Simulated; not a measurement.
# Timings for LuSF: PBEsol and r²SCAN

The system is a crystal of composition LuSF. A relaxation of cell and atoms at the r²SCAN+rVV10 level (6 atoms, 12×12×4 k mesh) needed 91 s, on 2 threads of an AMD EPYC 7R13 (Zen 3). Every run below took under five minutes.

Starting cell: 6 atoms, space group P6_3/mmc, edges of 3.822, 3.822 and 7.419 Å, angles of 90°, 90° and 120°, 15.64 Å³ per atom. Relaxation of cell and atoms, computed with an electronic-structure code. Settings: plane waves to 500 eV with PAW; a 12×12×4 k mesh; no spin polarisation. r²SCAN+rVV10 took 91 s on 2 threads of an AMD EPYC 7R13 (Zen 3). Result: relaxed volume 15.81 Å³/atom, gap 2.76 eV.

Starting cell: 12 atoms, space group P1, edges of 7.720, 3.811 and 7.371 Å, angles of 88.6°, 90.6° and 119.5°, 15.72 Å³ per atom. Relaxation of cell and atoms, computed with an electronic-structure code. Settings: plane waves to 420 eV with PAW; a 6×6×2 k mesh; no spin polarisation. PBEsol took 3.6 min on one NVIDIA H100 GPU and 2 threads of an AMD EPYC 7R13 (Zen 3). Result: relaxed volume 15.64 Å³/atom, gap 2.16 eV.

The r²SCAN+rVV10 run was launched with `dft run input.yaml --threads 2 --pin off --max-ram 18432MiB --backend cpu --events-out ev --progress --plain --runs-dir out`.

Each time is the wall time of a single run on a shared host, where other jobs can slow it. Other jobs may have used the GPU too. The times of the program are those of a development build of December 2026. Gaps are read on the k mesh, which can miss the band edges. Results belong to these settings; their convergence is not shown here.
